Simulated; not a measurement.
# C2H5Ge at 2 levels of theory: results, times and hardware

C2H5Ge has 8 atoms, and is taken here with a charge of −1 and with spin multiplicity 3, which need not be its ground state. A run at the r²SCAN-D4/def2-SVPD level (118 basis functions) needed 4.8 s, on 2 threads of an Arm Neoverse V1.

Neighbour distances: Ge–C 2.22 Å, C–C 1.43 Å, C–H 1.08 to 1.10 Å. No bond of normal length joins C2H4Ge and H, which come within 1.93 Å. Single points, run with an electronic-structure code. Settings: unrestricted. Hardware for each run: 2 threads of an Arm Neoverse V1.

| Method | Basis | Energy (hartree) | Wall time | Notes |
| --- | --- | --- | --- | --- |
| r²SCAN-D4 | def2-SVPD (118 functions) | −2155.76887 | 4.8 s | no search from other starts |
| HF | STO-3G (33 functions) | −2129.14905 | 0.22 s |  |

No cost ratio is given, since the runs differ in settings.

The r²SCAN-D4/def2-SVPD run was launched with `dft run input.yaml --threads 2 --pin off --max-ram 4350MiB --events-out events.jsonl --progress --plain --runs-dir runs`.

Times are wall-clock times, each measured once on a host shared with other jobs, which makes it rough. The program was a development build of December 2026, and later builds may differ in speed. Unless noted, its times include a search for a lower state from other starts. Results belong to these settings; their convergence is not shown here.
